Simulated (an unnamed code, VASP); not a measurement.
What HSE06 cost for In12Ga4N16

The system is an interface cell of composition In12Ga4N16. A run at the HSE06 level (32 atoms, 3×4×1 k mesh) finished in 17 s in the unnamed code, on one NVIDIA GB200 GPU and 8 threads of an Arm Neoverse V2.

Cell: 32 atoms, edges of 5.186, 3.183 and 25.667 Å, angles of 90°. Single point with forces, populations and analysis of states, run with the unnamed code. Settings: plane waves to 420 eV with PAW; a 3×4×1 k mesh; no spin polarisation. HSE06 took 17 s on one NVIDIA GB200 GPU and 8 threads of an Arm Neoverse V2. Result: gap 0.83 eV, largest force 0.110 eV/Å.

The cell is the same as above. Single point with forces, stress and fields on a grid, computed with VASP 6.6.1. Settings: plane waves to 520 eV with PAW (Ga_d, In_d, N); a 4×6×1 k mesh; no spin polarisation; PBEsol with 4 MPI ranks on an Intel Xeon 6975P-C (Granite Rapids). Result: gap 0.08 eV, largest force 0.051 eV/Å.

The HSE06 run was launched with:
    dft run in.yaml --threads 8 --pin off --max-ram 118750MiB --runs-dir r --events-out ev --progress --plain --backend cuda --devices 0, --max-vram 170GiB

Each time is the wall time of a single run on a host shared with other jobs, which makes it rough. Other jobs may have used the GPU too. The unnamed code was a development build of December 2026, and later builds may differ in speed. Gaps lie between the cell's highest filled and lowest empty level on the k mesh. The results hold for the settings shown, and need not be converged.
